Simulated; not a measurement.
How long does r²SCAN take for AlSnSi2H6?

AlSnSi2H6 has 10 atoms, and is taken here with a charge of +1 and with spin multiplicity 1. A run at the r²SCAN-D4/def2-SVP level (110 basis functions) took 2.1 s, on 2 threads of an Intel Xeon 6975P-C (Granite Rapids). Every run below took under ten seconds.

Neighbour distances include: Sn–Si 2.78 Å, Al–Sn 2.95 Å, Al–Si 2.47 to 2.75 Å, Si–H 1.49 Å. No bond of normal length joins AlSnSi2H5 and H, which come within 2.10 Å. Single points, run with an electronic-structure code. Hardware for each run: 2 threads of an Intel Xeon 6975P-C (Granite Rapids).

Method     Basis                     Energy (hartree)  HOMO–LUMO gap (eV)  Wall time  Notes
r²SCAN-D4  def2-SVP (110 functions)  −1038.59463       0.70                2.1 s      no search from other starts; core potential
HF         STO-3G (60 functions)     −6776.51435       –                   0.95 s

No cost ratio is given, since the runs differ in settings.

The r²SCAN-D4/def2-SVP run was launched with:
    dft run input.yaml --threads 2 --pin off --max-ram 4350MiB --events-out events.jsonl --progress --plain --runs-dir runs

Each time is the wall time of a single run on a host shared with other jobs, which makes it rough. The program was a development build of December 2026, and later builds may differ in speed. Unless noted, its times include a search for a lower state from other starts. The results hold for the settings shown, and need not be converged.
